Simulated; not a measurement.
# The cost of calculations on CH2Si

CH2Si has 4 atoms, and is taken here as neutral and with spin multiplicity 5, which need not be its ground state. A run at the CCSDT(Q)/cc-pVTZ level (92 basis functions) took 30 s, on one NVIDIA H100 GPU and 2 threads of an AMD EPYC 7R13 (Zen 3).

Neighbour distances: Si–C 1.86 Å, C–H 1.09 Å. Single points, run with an electronic-structure code.

| Method | Basis | Energy (hartree) | Correlation energy (hartree) | Wall time | Hardware | Notes |
| --- | --- | --- | --- | --- | --- | --- |
| PBE | cc-pVTZ (92 functions) | −328.37405 | – | 7.5 s | 1 × NVIDIA H100 + 2 threads, AMD EPYC 7R13 (Zen 3) | unrestricted |
| r²SCAN | cc-pVTZ (92 functions) | −328.53845 | – | 9.0 s | 1 × NVIDIA H100 + 2 threads, AMD EPYC 7R13 (Zen 3) | unrestricted |
| HF | cc-pVTZ (92 functions) | −327.81652 | – | 0.52 s | 1 thread, AMD EPYC 7R13 (Zen 3) | unrestricted |
| B3LYP | cc-pVTZ (92 functions) | −328.59509 | – | 5.5 s | 1 × NVIDIA H100 + 2 threads, AMD EPYC 7R13 (Zen 3) | unrestricted |
| PBE0 | cc-pVTZ (92 functions) | −328.41137 | – | 6.5 s | 1 × NVIDIA H100 + 2 threads, AMD EPYC 7R13 (Zen 3) | unrestricted |
| ωB97M-V | cc-pVTZ (92 functions) | −328.52429 | – | 9.5 s | 1 × NVIDIA H100 + 2 threads, AMD EPYC 7R13 (Zen 3) | unrestricted |
| B2PLYP | cc-pVTZ (92 functions) | −328.41630 | – | 8.0 s | 1 × NVIDIA H100 + 2 threads, AMD EPYC 7R13 (Zen 3) | 6 frozen orbitals; unrestricted |
| RPA@PBE | cc-pVTZ (92 functions) | −328.18716 | −0.39121 | 6.5 s | 1 × NVIDIA H100 + 2 threads, AMD EPYC 7R13 (Zen 3) | 6 frozen orbitals; unrestricted |
| CCSD(T) | cc-pVTZ (92 functions) | −328.04486 | −0.22833 | 7.5 s | 1 × NVIDIA H100 + 2 threads, AMD EPYC 7R13 (Zen 3) | 6 frozen orbitals; unrestricted |
| CCSD(T) | def2-QZVPP (187 functions) | −328.06354 | −0.23987 | 2.9 s | 1 × NVIDIA H100 + 2 threads, AMD EPYC 7R13 (Zen 3) | 6 frozen orbitals; unrestricted |
| CCSDT(Q) | cc-pVTZ (92 functions) | −328.04630 | −0.22977 | 30 s | 1 × NVIDIA H100 + 2 threads, AMD EPYC 7R13 (Zen 3) | 6 frozen orbitals; unrestricted |
| CCSDTQ | 6-31G (26 functions) | −327.85440 | −0.10841 | 18 s | 1 × NVIDIA H100 + 2 threads, AMD EPYC 7R13 (Zen 3) | 6 frozen orbitals; unrestricted |
| full CI | 6-31G (26 functions) | −327.85439 | – | 21 s | 1 × NVIDIA H100 + 2 threads, AMD EPYC 7R13 (Zen 3) | 6 frozen orbitals; restricted open-shell |

No ratio to PBE/cc-pVTZ is drawn for the higher levels, because of different settings or searches for a lower state. CCSDT(Q)/cc-pVTZ lies 1.44 millihartree below CCSD(T)/cc-pVTZ.

The CCSDT(Q)/cc-pVTZ run was launched with `dft run in.yaml --threads 2 --pin off --events-out ev --progress --plain --max-ram 24576MiB --backend cuda --devices 0, --max-vram 18GiB`.

Each time is the wall time of a single run on a host shared with other jobs, which makes it rough. Other jobs may have used the GPU too. The times of the program are those of a development build of December 2026. Unless noted, its times include a search for a lower state from other starts. Results belong to these settings; their convergence is not shown here.
